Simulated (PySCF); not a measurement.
# How long does PBE0 take for C8H7OP?

C8H7OP (SMILES Cc1oc2ccccc2p1) has 17 atoms, and is taken here as neutral and with spin multiplicity 1. An NMR calculation at the PBE0/pcSseg-1 level (212 basis functions) needed 36 s in PySCF, on 1 thread of an Arm Neoverse V2. Every run below took under a minute.

Neighbour distances: C–P 1.72 to 1.80 Å, C–O 1.35 Å, C–C 1.39 to 1.48 Å, C–H 1.09 to 1.10 Å. NMR calculations, run with PySCF 2.14.0 (with in-house routines). Settings: pcSseg-1 (212 functions); density fitting. Each run used 1 thread of an Arm Neoverse V2.

| Method | Mean C shielding (ppm) | Mean H shielding (ppm) | HOMO–LUMO gap (eV) | Wall time | Notes |
| --- | --- | --- | --- | --- | --- |
| PBE0 | 52.6 | 25.50 | 5.22 | 36 s | continuum solvent, chloroform |
| ωB97X-D | 51.7 | 25.79 | 8.55 | 46 s |  |

No ratio is drawn from the two times, since the runs differ in settings.

Each time is the wall time of a single run on a host shared with other jobs, which makes it rough. Results belong to these settings; their convergence is not shown here.
